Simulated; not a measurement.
# How long does PBE0 take for C3H10NV?

C3H10NV (SMILES [CH3][V]([CH3])([CH3])=[NH]) has 15 atoms, and is taken here as neutral and with spin multiplicity 3, which need not be its ground state. A run at the PBE0/def2-SVPD level (194 basis functions) needed 3.4 min, on 2 threads of an Intel Xeon 6975P-C (Granite Rapids). Every run below took under five minutes.

Neighbour distances: V–N 1.59 Å, V–C 2.01 Å, N–H 1.02 Å, C–H 1.10 to 1.11 Å. Single point, run with an electronic-structure code. Settings: def2-SVPD (194 functions); unrestricted. PBE0 took 3.4 min on 2 threads of an Intel Xeon 6975P-C (Granite Rapids). Result: energy −1118.26913 hartree.

Another geometry was used too. Neighbour distances: V–N 1.59 Å, V–C 2.00 Å, N–H 1.02 Å, C–H 1.09 to 1.10 Å. Single point, run with an electronic-structure code. Settings: def2-SVP (137 functions); unrestricted; no search from other starts. r²SCAN-D4 took 7.5 s on 2 threads of an Intel Xeon 6975P-C (Granite Rapids). Result: energy −1118.56104 hartree.

The PBE0/def2-SVPD run was launched with `dft run input.yaml --threads 2 --pin off --max-ram 6090MiB --events-out events.jsonl --progress --plain --runs-dir runs`.

Each time is the wall time of a single run on a host shared with other jobs, which makes it rough. The times of the program are those of a development build of December 2026. Unless noted, its times include a search for a lower state from other starts. The results hold for the settings shown, and need not be converged.
